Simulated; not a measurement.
Timings for Hf15Si16O64: PBE and r²SCAN

The system is a supercell of composition Hf15Si16O64 with a charge of −3 per cell. A run at the r²SCAN level (95 atoms, 1×1×1 k mesh) took 5.2 s, on one NVIDIA H100 GPU and 4 threads of an AMD EPYC 7R13 (Zen 3).

Cell: 95 atoms, edges of 11.159 Å, angles of 106.9°, 106.9° and 114.8°, 11.19 Å³ per atom. Single points with forces, computed with an electronic-structure code. Settings: a 1×1×1 k mesh; spin-polarised; total moment held. Each run used one NVIDIA H100 GPU and 4 threads of an AMD EPYC 7R13 (Zen 3).

Method  Basis                         Gap (eV)  Largest force (eV/Å)  Net moment (μB)  Wall time  Notes
PBE     PAW (an earlier set), 420 eV  0.01      0.057                 1.00             6.6 s      started from an earlier run
r²SCAN  PAW (an earlier set), 500 eV  0.02      0.525                 1.00             5.2 s

No cost ratio is given, since the runs differ in settings.

Times are wall-clock times, each measured once on a shared host, where other jobs can slow it. Other jobs may have used the GPU too. The times of the program are those of a development build of December 2026. With spin, its times can include a search for a lower state. Gaps lie between the cell's highest filled and lowest empty level on the k mesh. The 1×1×1 mesh is coarse, and a denser one would cost more. Results belong to these settings; their convergence is not shown here.
